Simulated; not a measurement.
# Timings for CCl3NSn: LDA, CCSD(T) and more

CCl3NSn (SMILES N#[C][Sn]([Cl])([Cl])[Cl]) has 6 atoms, and is taken here as neutral and with spin multiplicity 1. A run at the CCSD(T)/def2-TZVPP level (238 basis functions) needed 4.3 min, on 4 threads of an Arm Neoverse V1. Every run below took under five minutes.

Neighbour distances: Sn–Cl 2.28 Å, Sn–C 2.09 Å, C–N 1.15 Å. Single points, computed with an electronic-structure code. Settings: core potential. Each one ran with 4 threads of an Arm Neoverse V1.

| Method | Basis | Energy (hartree) | Correlation energy (hartree) | HOMO–LUMO gap (eV) | Dipole (D) | Wall time | Notes |
| --- | --- | --- | --- | --- | --- | --- | --- |
| LDA | def2-TZVPP (238 functions) | −1682.37187 | – | 4.46 | – | 1.4 s |  |
| revPBE-D4 | def2-TZVPP (238 functions) | −1687.73693 | – | 4.68 | – | 2.5 s |  |
| B97M-V | def2-TZVPP (238 functions) | −1687.59312 | – | 5.43 | – | 9.5 s |  |
| r²SCAN-D4 | def2-TZVPP (238 functions) | −1687.89463 | – | 5.19 | 1.98 | 7.0 s | also forces |
| HSE06-D4 | def2-TZVPP (238 functions) | −1687.37285 | – | 6.23 | – | 4.9 s |  |
| PBE0-D4 | def2-TZVPP (238 functions) | −1687.40202 | – | 7.01 | – | 4.5 s |  |
| r²SCANh-D4 | def2-TZVPP (238 functions) | −1687.87200 | – | 6.06 | – | 8.0 s |  |
| PBE-QIDH | def2-TZVPP (238 functions) | −1686.93712 | – | – | – | 7.5 s | 21 frozen orbitals |
| MP2 | def2-SVPD (153 functions) | −1684.68019 | −0.88193 | – | – | 7.0 s | no frozen orbitals |
| RPA@PBE | def2-TZVPP (238 functions) | −1686.13534 | −1.83664 | – | – | 6.5 s | 21 frozen orbitals |
| CCSD(T) | def2-TZVPP (238 functions) | −1685.66653 | −1.28920 | – | – | 4.3 min | 21 frozen orbitals |

With matching settings and hardware, PBE-QIDH/def2-TZVPP took about 5.2 times as long as LDA/def2-TZVPP, RPA@PBE/def2-TZVPP about 4.5 times and CCSD(T)/def2-TZVPP about 180 times. No ratio to LDA/def2-TZVPP is drawn for r²SCAN-D4/def2-TZVPP or MP2/def2-SVPD, since the runs differ in settings.

The CCSD(T)/def2-TZVPP run was launched with `dft run in.yaml --threads 4 --pin off --events-out ev --progress --plain --max-ram 10444MiB`.

Each time is the wall time of a single run on a shared host, where other jobs can slow it. The program was a development build of December 2026, and later builds may differ in speed. Unless noted, its times include a search for a lower state from other starts. The results hold for the settings shown, and need not be converged.
